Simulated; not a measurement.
# C2H7BGe: results and run times by method

C2H7BGe (SMILES B[CH2][Ge][CH3]) has 11 atoms, and is taken here as neutral and with spin multiplicity 1. A run at the CCSD(T)/def2-SVP level (109 basis functions) needed 30 s, on 2 threads of an AMD EPYC (Zen 3). Every run below took under a minute.

Neighbour distances: Ge–C 2.01 to 2.06 Å, B–C 1.53 Å, C–H 1.10 to 1.11 Å, B–H 1.21 Å. Single points, run with an electronic-structure code. Each run used 2 threads of an AMD EPYC (Zen 3).
- PBE0 (def2-TZVPD, 228 functions; also forces): 20 s; energy −2181.86661 hartree, HOMO–LUMO gap 3.82 eV, dipole 1.29 D
- MP2 (def2-TZVPP, 239 functions; 12 frozen orbitals): 21 s; energy −2180.54955 hartree, correlation energy −0.69330 hartree
- CCSD(T) (def2-SVP, 109 functions; 12 frozen orbitals): 30 s; energy −2180.12979 hartree, correlation energy −0.65314 hartree

No ratio to PBE0/def2-TZVPD is drawn for MP2/def2-TZVPP or CCSD(T)/def2-SVP, since the runs differ in settings.

Another geometry was used too. Neighbour distances: Ge–C 2.04 to 2.08 Å, B–C 1.53 Å, C–H 1.09 Å, B–H 1.17 Å. Single point, computed with an electronic-structure code. Settings: def2-SVP (109 functions); no search from other starts. r²SCAN-D4 took 4.5 s on 2 threads of an AMD EPYC (Zen 3). Result: energy −2181.80419 hartree.

The CCSD(T)/def2-SVP run was launched with `dft run input.yaml --threads 2 --pin off --max-ram 4350MiB --events-out events.jsonl --progress --plain --runs-dir runs`.

Each time is the wall time of a single run on a host shared with other jobs, which makes it rough. The times of the program are those of a development build of December 2026. Unless noted, its times include a search for a lower state from other starts. The results hold for the settings shown, and need not be converged.
